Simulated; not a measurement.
# Se2S: results and run times by method

Se2S has 3 atoms, and is taken here with a charge of +1 and with spin multiplicity 2. A run at the PBE0-D4/def2-TZVP level (133 basis functions) finished in 3.2 s, on 4 threads of an Arm Neoverse V1, building on an earlier run.

Neighbour distances: Se–S 2.09 to 2.10 Å. Single points, run with an electronic-structure code. Settings: def2-TZVP (133 functions); unrestricted; no search from other starts; started from an earlier run. Each run used 4 threads of an Arm Neoverse V1.
- PBE-D4 (also forces): 4.7 s; energy −5200.12475 hartree
- r²SCAN-D4: 6.0 s; energy −5200.94458 hartree
- LC-ωPBE: 6.5 s; energy −5200.18382 hartree
- PBE0-D4: 3.2 s; energy −5200.28548 hartree
- ωB97M-V: 18 s; energy −5200.69133 hartree

No ratio to PBE-D4 is drawn for the higher levels, since the runs differ in settings. ⟨S²⟩ of the unrestricted determinant reaches 1.55, against 0.75 for a pure spin state.

The PBE0-D4 run was launched with `dft run in.yaml --threads 4 --pin off --events-out ev --progress --plain --max-ram 3916MiB`.

Times are wall-clock times, each measured once on a shared host, where other jobs can slow it. The times of the program are those of a development build of December 2026. Results belong to these settings; their convergence is not shown here.
